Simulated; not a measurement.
# C3H6BeLi: results and run times by method

C3H6BeLi has 11 atoms, and is taken here as neutral and with spin multiplicity 2. A run at the r²SCAN-D4/def2-SVP level (90 basis functions) finished in 3.6 s, on 2 threads of an Arm Neoverse V1.

Neighbour distances include: C–C 1.38 to 1.39 Å, Be–C 1.78 Å, Li–C 2.45 Å, Li–Be 2.33 Å. Single points, run with an electronic-structure code. Settings: unrestricted. Each one ran with 2 threads of an Arm Neoverse V1.
- r²SCAN-D4 (def2-SVP, 90 functions; no search from other starts): 3.6 s; energy −139.92884 hartree
- HF (STO-3G, 31 functions): 0.16 s; energy −137.40693 hartree

No ratio is drawn from the two times, since the runs differ in settings. ⟨S²⟩ of the unrestricted determinant reaches 0.97, against 0.75 for a pure spin state.

The r²SCAN-D4/def2-SVP run was launched with `dft run input.yaml --threads 2 --pin off --max-ram 4350MiB --events-out events.jsonl --progress --plain --runs-dir runs`.

Times are wall-clock times, each measured once on a host shared with other jobs, which makes it rough. The times of the program are those of a development build of December 2026. Unless noted, its times include a search for a lower state from other starts. Results belong to these settings; their convergence is not shown here.
